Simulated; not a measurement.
# What PBEsol and HSE06 cost for AgIn32P32

The system is a supercell of composition AgIn32P32 with a charge of +1 per cell. A run at the HSE06 level (65 atoms, 1×1×1 shifted k mesh) took 64 s, on one NVIDIA H100 GPU and 4 threads of an AMD EPYC 7R13 (Zen 3).

Cell: 65 atoms, edges of 11.756 Å, angles of 90°, 25.00 Å³ per atom. Single point with forces, populations and analysis of states, run with an electronic-structure code. Settings: plane waves to 420 eV with PAW; a 1×1×1 shifted k mesh; no spin polarisation; symmetry off. HSE06 took 64 s on one NVIDIA H100 GPU and 4 threads of an AMD EPYC 7R13 (Zen 3). Result: gap 2.47 eV, largest force 0.105 eV/Å.

Starting cell: 65 atoms, edges of 11.756 Å, angles of 90°, 25.00 Å³ per atom. Its atoms' positions may differ from those above. Relaxation of the atoms, computed with an electronic-structure code. Further output: populations and fields on a grid. Settings: plane waves to 420 eV with PAW; a 1×1×1 shifted k mesh; no spin polarisation; symmetry off. PBEsol took 16 s on one NVIDIA H100 GPU and 4 threads of an AMD EPYC 7R13 (Zen 3). Result: gap 1.58 eV.

The HSE06 run was launched with `dft run in.yaml --threads 4 --pin off --max-ram 42750MiB --runs-dir r --events-out ev --progress --plain --backend cuda --devices 0, --max-vram 37GiB`.

Each time is the wall time of a single run on a host shared with other jobs, which makes it rough. Other jobs may have used the GPU too. The times of the program are those of a development build of December 2026. Gaps lie between the cell's highest filled and lowest empty level on the k mesh. Results belong to these settings; their convergence is not shown here.
